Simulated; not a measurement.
# CH6AlFO at 2 levels of theory: results, times and hardware

CH6AlFO has 10 atoms, and is taken here as neutral and with spin multiplicity 1. A geometry optimisation at the B3LYP-D4/def2-SVP level (90 basis functions) took 35 s, on 2 threads of an AMD EPYC 9R14 (Zen 4).

Neighbour distances at the start include: Al–F 1.67 Å, Al–O 1.80 Å, Al–C 1.93 Å, O–H 0.97 Å. No bond of normal length joins CH4AlFO and H2, which come within 2.28 Å. Geometry optimisation, run with an electronic-structure code. Settings: def2-SVP (90 functions). B3LYP-D4 took 35 s on 2 threads of an AMD EPYC 9R14 (Zen 4). Result: energy −459.11435 hartree, dipole 0.89 D.

Neighbour distances at the start include: Al–F 1.74 Å, Al–O 1.71 Å, Al–C 1.94 Å, O–H 0.97 Å. No bond of normal length joins CH4AlFO and H2, which come within 2.18 Å. Geometry optimisation, computed with an electronic-structure code. Settings: def2-SVP (90 functions); unrestricted. PBE took 33 s on 2 threads of an Intel Xeon Platinum 8488C (Sapphire Rapids). Result: energy −458.69681 hartree, dipole 0.91 D.

The B3LYP-D4 run was launched with `dft run input.yaml --threads 2 --pin off --max-ram 3072MiB --backend cpu --events-out ev --progress --plain --runs-dir out`.

Times are wall-clock times, each measured once on a host shared with other jobs, which makes it rough. The times of the program are those of a development build of December 2026. Unless noted, its times include a search for a lower state from other starts. The results hold for the settings shown, and need not be converged.
